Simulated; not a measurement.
# Ge2Br4: results and run times by method

Ge2Br4 has 6 atoms, and is taken here with a charge of +1 and with spin multiplicity 2. A run at the PBE0-D4/def2-SVP level (192 basis functions) finished in 17 s, on 4 threads of an Arm Neoverse V2. Every run below took under a minute.

Neighbour distances: Ge–Br 2.37 to 2.66 Å. Single points, run with an electronic-structure code. Settings: def2-SVP (192 functions); unrestricted; no search from other starts. Hardware for each run: 4 threads of an Arm Neoverse V2.
- PBE-D4 (started from an earlier run): 8.0 s; energy −14446.59866 hartree
- revPBE-D4 (started from an earlier run): 6.0 s; energy −14447.57701 hartree
- PBE0-D4: 17 s; energy −14447.02928 hartree

No ratio to PBE-D4 is drawn for PBE0-D4, since the runs differ in settings.

The PBE0-D4 run was launched with `dft run in.yaml --threads 4 --pin off --events-out ev --progress --plain --max-ram 4787MiB`.

Each time is the wall time of a single run on a shared host, where other jobs can slow it. The program was a development build of December 2026, and later builds may differ in speed. The results hold for the settings shown, and need not be converged.
